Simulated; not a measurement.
# The cost of calculations on CH4FSi2

CH4FSi2 (SMILES C=[Si+][SiH2]F) has 8 atoms, and is taken here with a charge of +1 and with spin multiplicity 1. A run at the r²SCAN-D4/def2-SVP level (84 basis functions) finished in 1.7 s, on 2 threads of an Arm Neoverse V1.

Neighbour distances include: Si–Si 2.36 Å, Si–F 1.60 Å, Si–C 1.75 Å, Si–H 1.46 Å. Single points, computed with an electronic-structure code. Each run used 2 threads of an Arm Neoverse V1.

| Method | Basis | Energy (hartree) | Wall time | Notes |
| --- | --- | --- | --- | --- |
| r²SCAN-D4 | def2-SVP (84 functions) | −718.58734 | 1.7 s | no search from other starts |
| HF | STO-3G (32 functions) | −708.69528 | 0.18 s |  |

No cost ratio is given, since the runs differ in settings.

The r²SCAN-D4/def2-SVP run was launched with `dft run input.yaml --threads 2 --pin off --max-ram 4350MiB --events-out events.jsonl --progress --plain --runs-dir runs`.

Times are wall-clock times, each measured once on a shared host, where other jobs can slow it. The program was a development build of December 2026, and later builds may differ in speed. Unless noted, its times include a search for a lower state from other starts. The results hold for the settings shown, and need not be converged.
